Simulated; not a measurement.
Timings for C3H8GaN: PBE, CCSD(T) and more

C3H8GaN has 13 atoms, and is taken here as neutral and with spin multiplicity 1. A run at the CCSD(T)/def2-TZVPP level (284 basis functions) took 6.5 s, on one NVIDIA H100 GPU and 2 threads of an AMD EPYC 7R13 (Zen 3). Every run below took under ten seconds.

Neighbour distances include: Ga–N 1.83 Å, Ga–C 2.00 to 2.45 Å, C–N 1.46 Å, C–C 1.52 to 1.55 Å. Single points, run with an electronic-structure code. Each run used one NVIDIA H100 GPU and 2 threads of an AMD EPYC 7R13 (Zen 3).

Method     Basis                       Energy (hartree)  Correlation energy (hartree)  HOMO–LUMO gap (eV)  Dipole (D)  Wall time  Notes
PBE-D4     def2-TZVPP (284 functions)  −2098.26987       –                             3.85                0.24        2.5 s      also forces
r²SCAN-D4  def2-TZVPP (284 functions)  −2098.67073       –                             4.30                0.16        3.5 s      also forces
B3LYP-D4   def2-TZVPP (284 functions)  −2098.85674       –                             5.34                0.10        4.6 s      also forces
PBE0-D4    def2-TZVPP (284 functions)  −2098.32972       –                             5.79                –           4.9 s
ωB97X-V    def2-TZVPP (284 functions)  −2098.55684       –                             10.02               –           5.0 s
B2PLYP     def2-TZVPP (284 functions)  −2098.26063       –                             –                   –           3.9 s      13 frozen orbitals
MP2        def2-QZVPP (557 functions)  −2097.29808       −1.25812                      –                   –           6.0 s      13 frozen orbitals
CCSD(T)    def2-TZVPP (284 functions)  −2097.02878       −1.03719                      –                   –           6.5 s      13 frozen orbitals

No ratio to PBE-D4/def2-TZVPP is drawn for the higher levels, because of different settings or a GPU on a shared host.

The CCSD(T)/def2-TZVPP run was launched with:
    dft run in.yaml --threads 2 --pin off --events-out ev --progress --plain --max-ram 32768MiB --backend cuda --devices 0, --max-vram 18GiB

Times are wall-clock times, each measured once on a shared host, where other jobs can slow it. Other jobs may have used the GPU too. The times of the program are those of a development build of December 2026. Unless noted, its times include a search for a lower state from other starts. Results belong to these settings; their convergence is not shown here.
